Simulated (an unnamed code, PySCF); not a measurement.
# C3H8N2: results and run times by method

C3H8N2 (SMILES NNC1CC1) has 13 atoms, and is taken here as neutral and with spin multiplicity 1. A run at the PBE0/def2-SVP level (110 basis functions) finished in 90 s in PySCF, on 1 thread of an Intel Xeon at 2.5 GHz (Skylake/Cascade Lake).

Neighbour distances include: N–N 1.42 Å, C–N 1.43 Å, C–C 1.50 Å, N–H 1.02 to 1.03 Å. Single points with forces, run with PySCF 2.14.0. Hardware for each run: 1 thread of an Intel Xeon at 2.5 GHz (Skylake/Cascade Lake).

| Method | Basis | Energy (hartree) | HOMO–LUMO gap (eV) | Dipole (D) | Wall time | Notes |
| --- | --- | --- | --- | --- | --- | --- |
| SVWN5 | def2-TZVP (203 functions) | −226.65581 | 5.56 | 1.71 | 7.8 min |  |
| HF | def2-SVP (110 functions) | −226.91182 | 15.16 | 1.88 | 27 s |  |
| B3LYP | 6-31G* (91 functions) | −228.55547 | 8.41 | 1.75 | 81 s | Cartesian functions |
| PBE0 | def2-SVP (110 functions) | −228.13026 | 8.34 | 1.67 | 90 s |  |

On like hardware and at like settings, PBE0/def2-SVP took about 3.3 times as long as HF/def2-SVP. No ratio to HF/def2-SVP is drawn for B3LYP/6-31G*, since the runs differ in settings.

Another geometry was used too. Neighbour distances include: N–N 1.42 Å, C–N 1.44 Å, C–C 1.50 Å, N–H 1.02 to 1.03 Å. Single point, computed with the unnamed code. Settings: def2-SVP (110 functions); no search from other starts. r²SCAN-D4 result: energy −228.25644 hartree.

The PBE0/def2-SVP run was launched with `OMP_NUM_THREADS=1 python input.py`.

Times are wall-clock times, each measured once on a host shared with other jobs, which makes it rough. Results belong to these settings; their convergence is not shown here.
